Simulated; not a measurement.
BaIn at 3 levels of theory: results, times and hardware

The system is a crystal of composition BaIn. A run at the r²SCAN level (2 atoms, 8×8×8 k mesh) needed 4.0 s, on 2 threads of an Arm Neoverse V2. Every run below took under ten seconds.

Cell: 2 atoms, space group Pm-3m, edges of 4.275 Å, angles of 90°, 39.06 Å³ per atom. Single points with forces, stress and populations, run with an electronic-structure code. Settings: an 8×8×8 k mesh; no spin polarisation. Hardware for each run: 2 threads of an Arm Neoverse V2.

Method  Basis        Gap (eV)  Pressure (GPa)  Wall time  Notes
LDA     PAW, 420 eV  none      −2.7            1.6 s
PBEsol  PAW, 420 eV  none      −1.6            1.8 s
r²SCAN  PAW, 500 eV  none      −0.2            4.0 s      also fields on a grid

No ratio to LDA is drawn for r²SCAN, since the runs differ in settings.

The r²SCAN run was launched with:
    dft run input.yaml --threads 2 --pin off --max-ram 2662MiB --backend cpu --events-out ev --progress --plain --runs-dir out

Each time is the wall time of a single run on a shared host, where other jobs can slow it. The times of the program are those of a development build of December 2026. The results hold for the settings shown, and need not be converged.
